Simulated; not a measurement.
Timings for CH4BrNOSi: BLYP, CCSD(T) and more

CH4BrNOSi (SMILES N[SiH]1OC1Br) has 9 atoms, and is taken here as neutral and with spin multiplicity 1. A run at the CCSD(T)/def2-TZVPP level (239 basis functions) took 3.6 min, on 4 threads of an Arm Neoverse V1. Every run below took under five minutes.

Neighbour distances include: C–Br 1.95 Å, Si–O 1.67 Å, Si–N 1.68 Å, Si–C 1.80 Å. Single points, run with an electronic-structure code. Each one ran with 4 threads of an Arm Neoverse V1.

Method        Basis                       Energy (hartree)  Correlation energy (hartree)  HOMO–LUMO gap (eV)  Dipole (D)  Wall time  Notes
BLYP-D4       def2-TZVPP (239 functions)  −3034.24010       –                             4.58                –           2.2 s
revPBE-D4     def2-TZVPP (239 functions)  −3033.93377       –                             4.63                –           2.3 s
B97M-V        def2-TZVPP (239 functions)  −3033.67750       –                             5.17                –           10 s
r²SCAN-D4     def2-TZVPP (239 functions)  −3034.11889       –                             5.09                3.41        5.5 s      also forces
CAM-B3LYP-D4  def2-TZVPP (239 functions)  −3034.31440       –                             9.20                –           4.3 s
HSE06-D4      def2-TZVPP (239 functions)  −3033.63161       –                             6.02                –           4.1 s
PBE0-D4       def2-TZVPP (239 functions)  −3033.64219       –                             6.80                –           3.7 s
B2PLYP        def2-TZVPP (239 functions)  −3033.61688       –                             –                   –           7.0 s      17 frozen orbitals
MP2           def2-QZVPP (450 functions)  −3032.40328       −1.37685                      –                   –           25 s       17 frozen orbitals
RPA@PBE       def2-TZVPP (239 functions)  −3032.45810       −1.56623                      –                   –           6.0 s      17 frozen orbitals
CCSD(T)       def2-TZVPP (239 functions)  −3032.02943       −1.07002                      –                   –           3.6 min    17 frozen orbitals

On like hardware and at like settings, B2PLYP/def2-TZVPP took about 3.2 times as long as BLYP-D4/def2-TZVPP, RPA@PBE/def2-TZVPP about 2.7 times and CCSD(T)/def2-TZVPP about 99 times. No ratio to BLYP-D4/def2-TZVPP is drawn for r²SCAN-D4/def2-TZVPP or MP2/def2-QZVPP, since the runs differ in settings.

The CCSD(T)/def2-TZVPP run was launched with:
    dft run in.yaml --threads 4 --pin off --events-out ev --progress --plain --max-ram 10444MiB

Times are wall-clock times, each measured once on a shared host, where other jobs can slow it. The program was a development build of December 2026, and later builds may differ in speed. Unless noted, its times include a search for a lower state from other starts. The results hold for the settings shown, and need not be converged.
